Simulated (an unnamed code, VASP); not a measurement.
# What r²SCAN cost for GeSiS4

The system is a crystal of composition GeSiS4. A relaxation of cell and atoms at the r²SCAN+rVV10 level (6 atoms, 8×8×4 k mesh) needed 1.8 min in the unnamed code, on 2 threads of an Arm Neoverse V1.

Starting cell: 6 atoms, space group C2/m, edges of 6.931, 6.931 and 5.776 Å, angles of 114.6°, 114.6° and 27.8°, 19.50 Å³ per atom. Relaxation of cell and atoms, computed with the unnamed code. Settings: plane waves to 500 eV with PAW; an 8×8×4 k mesh; no spin polarisation. r²SCAN+rVV10 took 1.8 min on 2 threads of an Arm Neoverse V1. Result: relaxed volume 19.09 Å³/atom, gap 0.64 eV.

The cell is the same as at the start above. Single point with forces and stress, computed with VASP 6.6.1. Settings: plane waves to 500 eV with PAW (Ge_d, S, Si); a 6×6×4 k mesh; no spin polarisation; PBEsol. Result: gap 0.25 eV, pressure −0.1 GPa.

The r²SCAN+rVV10 run was launched with `dft run input.yaml --threads 2 --pin off --max-ram 2211MiB --backend cpu --events-out ev --progress --plain --runs-dir out`.

Each time is the wall time of a single run on a shared host, where other jobs can slow it. The unnamed code was a development build of December 2026, and later builds may differ in speed. Gaps are read on the k mesh, which can miss the band edges. The results hold for the settings shown, and need not be converged.
